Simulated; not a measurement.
# What HF and r²SCAN cost for Ge2SiNH5

Ge2SiNH5 (SMILES [NH+]1=[GeH][GeH2][SiH-]1) has 9 atoms, and is taken here as neutral and with spin multiplicity 1. A run at the r²SCAN-D4/def2-SVP level (121 basis functions) took 1.6 s, on 2 threads of an Intel Xeon 6975P-C (Granite Rapids). Every run below took under ten seconds.

Neighbour distances include: Ge–Ge 2.72 Å, Ge–Si 2.39 Å, Ge–N 1.98 Å, Si–N 1.68 Å. Single points, run with an electronic-structure code. Each run used 2 threads of an Intel Xeon 6975P-C (Granite Rapids).

| Method | Basis | Energy (hartree) | HOMO–LUMO gap (eV) | Wall time | Notes |
| --- | --- | --- | --- | --- | --- |
| r²SCAN-D4 | def2-SVP (121 functions) | −4500.50159 | 2.36 | 1.6 s | no search from other starts |
| HF | STO-3G (55 functions) | −4445.68877 | – | 0.30 s |  |

No ratio is drawn from the two times, since the runs differ in settings.

The r²SCAN-D4/def2-SVP run was launched with `dft run input.yaml --threads 2 --pin off --max-ram 4350MiB --events-out events.jsonl --progress --plain --runs-dir runs`.

Times are wall-clock times, each measured once on a host shared with other jobs, which makes it rough. The times of the program are those of a development build of December 2026. Unless noted, its times include a search for a lower state from other starts. The results hold for the settings shown, and need not be converged.
